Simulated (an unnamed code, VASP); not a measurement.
# What PBE cost for YPd2In

The system is a crystal of composition YPd2In.

Starting cell: 4 atoms, space group Fm-3m, edges of 4.779 Å, angles of 60°, 19.30 Å³ per atom. Relaxations of cell and atoms, computed with the unnamed code. Settings: a 12×12×12 k mesh; no spin polarisation.
- PBE (plane waves to 420 eV with PAW): 49 s on 1 thread of an Arm Neoverse V2; relaxed volume 19.69 Å³/atom, no gap
- r²SCAN (plane waves to 500 eV with PAW): 99 s on 1 thread of an Arm Neoverse V1; relaxed volume 19.23 Å³/atom, no gap

No cost ratio is given, since the runs differ in hardware and settings.

Another cell: 4 atoms, space group Fm-3m, edges of 4.743 Å, angles of 60°, 18.86 Å³ per atom. Single point with populations, computed with VASP 6.6.1. Settings: plane waves to 400 eV with PAW (In_d, Pd, Y_sv); a 3×3×3 k mesh; spin-polarised; HSE06 with 1 MPI rank on an Intel Xeon Platinum 8488C (Sapphire Rapids). Result: no gap, pressure 3.1 GPa.

HSE06 includes a first step with PBE.

Each step of the HSE06 run was launched with `mpirun -np 1 vasp_std > vasp.out`.

Each time is the wall time of a single run on a host shared with other jobs, which makes it rough. The times of the unnamed code are those of a development build of December 2026. The 3×3×3 mesh is coarse, and a denser one would cost more. The results hold for the settings shown, and need not be converged.
